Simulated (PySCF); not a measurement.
# How long does BHandHLYP take for C6H12SSi2?

C6H12SSi2 (SMILES [SiH3]CC[SiH2]c1cccs1) has 21 atoms, and is taken here as neutral and with spin multiplicity 1. An NMR calculation at the BHandHLYP/pcSseg-1 level (234 basis functions) finished in 54 s in PySCF, on 1 thread of an Arm Neoverse V1. Every run below took under a minute.

Neighbour distances include: C–S 1.72 to 1.74 Å, Si–C 1.88 to 1.91 Å, C–C 1.36 to 1.53 Å, Si–H 1.46 to 1.47 Å. NMR calculations, run with PySCF 2.14.0 (with in-house routines). Settings: pcSseg-1 (234 functions); density fitting. Hardware for each run: 1 thread of an Arm Neoverse V1.

| Method | Mean C shielding (ppm) | Mean H shielding (ppm) | HOMO–LUMO gap (eV) | Wall time | Notes |
| --- | --- | --- | --- | --- | --- |
| KT2 | 96.8 | 27.60 | 4.34 | 35 s | continuum solvent, chloroform |
| BHandHLYP | 88.7 | 28.04 | 8.02 | 54 s | continuum solvent, benzene |

No ratio is drawn from the two times, since the runs differ in settings.

Each time is the wall time of a single run on a host shared with other jobs, which makes it rough. Results belong to these settings; their convergence is not shown here.
